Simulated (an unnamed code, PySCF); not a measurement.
# The cost of calculations on C5H7AlO2

C5H7AlO2 (SMILES C=CC1=CC=[O+][AlH2-][O]1) has 15 atoms, and is taken here as neutral and with spin multiplicity 1. A run at the CCSD(T)/def2-SVP level (151 basis functions) took 26 s in the unnamed code, on 4 threads of an Intel Xeon Platinum 8488C (Sapphire Rapids).

Neighbour distances include: Al–O 1.88 to 1.89 Å, C–O 1.28 to 1.29 Å, C–C 1.35 to 1.47 Å, Al–H 1.60 Å. Single points, run with the unnamed code. Each run used 4 threads of an Intel Xeon Platinum 8488C (Sapphire Rapids).

| Method | Basis | Energy (hartree) | Correlation energy (hartree) | Wall time | Notes |
| --- | --- | --- | --- | --- | --- |
| MP2 | def2-TZVPP (357 functions) | −586.58628 | −1.32656 | 9.0 s | 12 frozen orbitals |
| CCSD(T) | def2-SVP (151 functions) | −585.95408 | −1.17100 | 26 s | 12 frozen orbitals |

No cost ratio is given, since the runs differ in settings.

Another geometry was used too. Neighbour distances include: Al–O 1.81 to 1.82 Å, C–O 1.27 to 1.28 Å, C–C 1.33 to 1.47 Å, Al–H 1.54 Å. NMR calculation with field gradients and a triplet excitation, computed with PySCF 2.14.0 (with in-house routines). Settings: pcSseg-1 (178 functions); density fitting; PBE0. Result: mean C shielding 31.9 ppm, mean H shielding 25.54 ppm, HOMO–LUMO gap 4.39 eV.

Another geometry was used too. Neighbour distances include: Al–O 1.80 to 1.82 Å, C–O 1.27 to 1.28 Å, C–C 1.33 to 1.47 Å, Al–H 1.54 Å. Single point, computed with the unnamed code. Settings: def2-SVP (151 functions); no search from other starts. r²SCAN-D4 took 1.3 s on 4 threads of an Intel Xeon Platinum 8488C (Sapphire Rapids). Result: energy −587.12551 hartree.

The CCSD(T)/def2-SVP run was launched with `dft run input.yaml --threads 4 --pin off --max-ram 7830MiB --events-out events.jsonl --progress --plain --runs-dir runs`.

Times are wall-clock times, each measured once on a host shared with other jobs, which makes it rough. The unnamed code was a development build of December 2026, and later builds may differ in speed. Unless noted, its times include a search for a lower state from other starts. The results hold for the settings shown, and need not be converged.
